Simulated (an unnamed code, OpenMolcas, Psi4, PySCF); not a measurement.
# What PBE and CCSD(T) cost for NaBr

NaBr has 2 atoms, and is taken here with a charge of +1 and with spin multiplicity 2. A run at the CCSD(T)/cc-pVTZ level (77 basis functions) took 19 s in the unnamed code, on 1 thread of an Arm Neoverse V1.

Neighbour distances: Na–Br 2.51 Å. Single points, computed with the unnamed code. Settings: unrestricted.

| Method | Basis | Energy (hartree) | Correlation energy (hartree) | Wall time | Hardware | Notes |
| --- | --- | --- | --- | --- | --- | --- |
| PBE | cc-pVTZ (77 functions) | −2735.74344 | – | 21 s | 1 thread, Arm Neoverse V1 |  |
| revPBE | cc-pVTZ (77 functions) | −2735.98795 | – | 21 s | 1 thread, Arm Neoverse V1 |  |
| r²SCAN | cc-pVTZ (77 functions) | −2736.20566 | – | 52 s | 1 thread, Arm Neoverse V1 |  |
| HF | cc-pVTZ (77 functions) | −2734.12330 | – | 4.2 s | 1 thread, Arm Neoverse V1 |  |
| B3LYP | cc-pVTZ (77 functions) | −2736.29187 | – | 11 s | 1 thread, Arm Neoverse V1 |  |
| HSE06 | cc-pVTZ (77 functions) | −2735.85127 | – | 13 s | 1 thread, Arm Neoverse V1 |  |
| PBE0 | cc-pVTZ (77 functions) | −2735.85172 | – | 14 s | 1 thread, Arm Neoverse V1 |  |
| B2PLYP | cc-pVTZ (77 functions) | −2735.74258 | – | 21 s | 1 thread, Arm Neoverse V1 | 10 frozen orbitals |
| MP2 | cc-pVTZ (77 functions) | −2734.33082 | −0.20752 | 5.7 s | 1 thread, Arm Neoverse V1 | 10 frozen orbitals |
| RPA@PBE | cc-pVTZ (77 functions) | −2734.45819 | −0.35144 | 30 s | 1 thread, Arm Neoverse V1 | 10 frozen orbitals |
| CCSD(T) | cc-pVTZ (77 functions) | −2734.35358 | −0.23028 | 19 s | 1 thread, Arm Neoverse V1 | 10 frozen orbitals |
| CCSDT | STO-3G (27 functions) | −2704.49074 | −0.04282 | 3.6 s | 1 thread, Intel Xeon 6975P-C (Granite Rapids) | 10 frozen orbitals |
| CCSDT(Q) | STO-3G (27 functions) | −2704.49060 | −0.04268 | 8.4 s | 1 thread, Intel Xeon 6975P-C (Granite Rapids) | 10 frozen orbitals |
| full CI | STO-3G (27 functions) | −2704.49059 | – | 28 s | 1 thread, Intel Xeon 6975P-C (Granite Rapids) | 10 frozen orbitals |

No ratio to PBE/cc-pVTZ is drawn for the higher levels, because of different hardware or settings or searches for a lower state. MP2/cc-pVTZ gives 90 % of the correlation energy of CCSD(T)/cc-pVTZ.

The geometry is the same as above. Single points, run with Psi4 1.11. Settings: cc-pVTZ (77 functions); unrestricted.

| Method | Energy (hartree) | Correlation energy (hartree) | Hardware | Notes |
| --- | --- | --- | --- | --- |
| PBE | −2735.74344 | – | 1 thread, Intel Xeon 6975P-C (Granite Rapids) |  |
| M06-L | −2736.15982 | – | 1 thread, Intel Xeon 6975P-C (Granite Rapids) | also forces |
| ωB97X | −2736.27571 | – | 1 thread, Intel Xeon 6975P-C (Granite Rapids) | also forces |
| B2PLYP | −2735.74258 | – | 1 thread, Intel Xeon 6975P-C (Granite Rapids) | 10 frozen orbitals; density fitting for correlation |
| CCSD(T) | −2734.35358 | −0.23028 | 1 thread, Intel Xeon at 2.5 GHz (Skylake/Cascade Lake) | 10 frozen orbitals |

The geometry is the same as above. Single points, run with PySCF 2.14.0. Settings: cc-pVTZ (77 functions); unrestricted. Each run used 1 thread of an Arm Neoverse V1.

| Method | Energy (hartree) | Correlation energy (hartree) | Notes |
| --- | --- | --- | --- |
| PBE | −2735.74345 | – |  |
| r²SCAN | −2736.20567 | – |  |
| B3LYP | −2736.29188 | – |  |
| B2PLYP | −2735.74261 | – | 10 frozen orbitals |
| CCSD(T) | −2734.35366 | −0.23037 | 10 frozen orbitals |

The geometry is the same as above. Single points, run with OpenMolcas 26.06. Settings: cc-pVTZ (77 functions). Each run used 1 thread of an Intel Xeon Platinum 8375C (Ice Lake).

| Method | Energy (hartree) | Notes |
| --- | --- | --- |
| PBE | −2735.74345 | unrestricted |
| r²SCAN | −2736.20572 | unrestricted |
| HF | −2734.12330 | unrestricted |
| PBE0 | −2735.85173 | unrestricted |
| CCSD(T) | −2734.35358 | 10 frozen orbitals; restricted open-shell |

The CCSD(T)/cc-pVTZ (unnamed code) run was launched with `dft run run.yaml --threads 1 --pin off --max-ram 3480MiB --events-out events.jsonl --progress --plain --runs-dir runs`.

Each time is the wall time of a single run on a shared host, where other jobs can slow it. The unnamed code was a development build of December 2026, and later builds may differ in speed. Unless noted, its times include a search for a lower state from other starts. Results belong to these settings; their convergence is not shown here.
